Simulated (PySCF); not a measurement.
# What revPBE and PBE0 cost for C3H9Lu

C3H9Lu has 13 atoms, and is taken here as neutral and with spin multiplicity 1. A run at the PBE0 level (120 basis functions) needed 17 s in PySCF, on 2 threads of an Arm Neoverse V1, building on an earlier run. Every run below took under a minute.

Neighbour distances: Lu–C 2.32 Å, C–H 1.11 to 1.12 Å. Single points with forces, computed with PySCF 2.14.0. Settings: Lu lcecp-1-SVP with ECP60, C def2-SVP, H def2-SVP (120 functions); density fitting; 14 f electrons in the core, outside the multiplicity; started from an earlier run. Hardware for each run: 2 threads of an Arm Neoverse V1.
- revPBE: 18 s; energy −159.59558 hartree, HOMO–LUMO gap 2.75 eV, dipole 3.75 D
- M06-L: 15 s; energy −159.59116 hartree, HOMO–LUMO gap 3.86 eV, dipole 4.42 D
- PBE0: 17 s; energy −159.43728 hartree, HOMO–LUMO gap 4.56 eV, dipole 4.10 D
- ωB97X: 21 s; energy −159.56708 hartree, HOMO–LUMO gap 8.64 eV, dipole 4.41 D

No ratio to revPBE is drawn for M06-L, PBE0 or ωB97X, because of a start from an earlier run.

The PBE0 run was launched with `OMP_NUM_THREADS=2 python run.py`.

Each time is the wall time of a single run on a shared host, where other jobs can slow it. Results belong to these settings; their convergence is not shown here.
